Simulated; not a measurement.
# What PBE and CCSD(T) cost for Cs4H4

Cs4H4 has 8 atoms, and is taken here as neutral and with spin multiplicity 1. A run at the CCSD(T)/def2-TZVP level (140 basis functions) took 43 s, on 4 threads of an Arm Neoverse V1, building on an earlier run. Every run below took under a minute.

Neighbour distances: Cs–Cs 4.44 to 5.49 Å, Cs–H 2.65 to 3.39 Å. Single points, run with an electronic-structure code. Settings: def2-TZVP (140 functions); no search from other starts; core potential; started from an earlier run. Each run used 4 threads of an Arm Neoverse V1.

| Method | Energy (hartree) | Correlation energy (hartree) | HOMO–LUMO gap (eV) | Dipole (D) | Wall time | Notes |
| --- | --- | --- | --- | --- | --- | --- |
| PBE-D4 | −82.98154 | – | 1.75 | 10.53 | 3.8 s | also forces |
| r²SCAN-D4 | −82.99272 | – | 2.26 | – | 6.0 s |  |
| HSE06-D4 | −82.94712 | – | 2.38 | – | 3.6 s |  |
| PBE0-D4 | −82.95539 | – | 3.01 | – | 3.1 s |  |
| r²SCANh-D4 | −82.96444 | – | 2.68 | – | 6.0 s |  |
| CCSD(T) | −82.20872 | −0.54327 | – | – | 43 s | no frozen orbitals |

No ratio to PBE-D4 is drawn for the higher levels, since the runs differ in settings.

The CCSD(T) run was launched with `dft run in.yaml --threads 4 --pin off --events-out ev --progress --plain --max-ram 3916MiB`.

Each time is the wall time of a single run on a shared host, where other jobs can slow it. The times of the program are those of a development build of December 2026. Results belong to these settings; their convergence is not shown here.
